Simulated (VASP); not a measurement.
# The cost of calculations on NbSi3

The system is a crystal of composition NbSi3. A run at the r²SCAN level (4 atoms, 5×5×5 shifted k mesh) finished in 35 s in VASP, with 1 MPI rank on an AMD EPYC 7R13 (Zen 3).

Starting cell: 4 atoms, space group Pm-3m, edges of 3.897 Å, angles of 90°, 14.79 Å³ per atom. Relaxation of cell and atoms, computed with VASP 6.6.1. Settings: plane waves to 600 eV with PAW (Nb_sv, Si); a 12×12×12 k mesh; no spin polarisation. PBE took 67 s with 1 MPI rank on an Intel Xeon 6975P-C (Granite Rapids). Result: relaxed volume 14.65 Å³/atom, no gap.

Another cell: 4 atoms, space group Pm-3m, edges of 3.830 Å, angles of 90°, 14.04 Å³ per atom. Single point, run with VASP 6.6.1. Settings: plane waves to 520 eV with PAW (Nb_sv, Si); a 5×5×5 shifted k mesh; no spin polarisation. r²SCAN took 35 s with 1 MPI rank on an AMD EPYC 7R13 (Zen 3). Result: no gap, pressure 2.9 GPa.

The time of r²SCAN includes a first step with PBE, which took 8.7 s.

Each step of the r²SCAN run was launched with `mpirun -np 1 vasp_std > vasp.out`.

Times are wall-clock times, each measured once on a shared host, where other jobs can slow it. Results belong to these settings; their convergence is not shown here.
